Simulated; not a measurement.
C5H5ClO at 3 levels of theory: results, times and hardware

C5H5ClO (SMILES Cc1cocc1Cl) has 12 atoms, and is taken here as neutral and with spin multiplicity 1. A run at the CCSD(T)/def2-SVP level (127 basis functions) took 52 s, on 2 threads of an Intel Xeon at 2.5 GHz (Skylake/Cascade Lake). Every run below took under a minute.

Neighbour distances: C–Cl 1.71 Å, C–O 1.35 Å, C–C 1.36 to 1.49 Å, C–H 1.09 to 1.10 Å. Single points, computed with an electronic-structure code. Each run used 2 threads of an Intel Xeon at 2.5 GHz (Skylake/Cascade Lake).

Method   Basis                       Energy (hartree)  Correlation energy (hartree)  Wall time  Notes
MP2      def2-TZVPP (298 functions)  −727.91569        −1.22406                      40 s       11 frozen orbitals
CCSD(T)  def2-SVP (127 functions)    −727.29267        −1.06169                      52 s       11 frozen orbitals

No cost ratio is given, since the runs differ in settings.

Another geometry was used too. Neighbour distances: C–Cl 1.71 Å, C–O 1.34 to 1.35 Å, C–C 1.36 to 1.49 Å, C–H 1.07 to 1.09 Å. Single point, run with an electronic-structure code. Settings: def2-SVP (127 functions); no search from other starts. r²SCAN-D4 took 5.7 s on 2 threads of an Intel Xeon at 2.5 GHz (Skylake/Cascade Lake). Result: energy −728.41730 hartree, HOMO–LUMO gap 5.19 eV.

The CCSD(T)/def2-SVP run was launched with:
    dft run input.yaml --threads 2 --pin off --max-ram 5220MiB --events-out events.jsonl --progress --plain --runs-dir runs

Times are wall-clock times, each measured once on a shared host, where other jobs can slow it. The program was a development build of December 2026, and later builds may differ in speed. Unless noted, its times include a search for a lower state from other starts. Results belong to these settings; their convergence is not shown here.
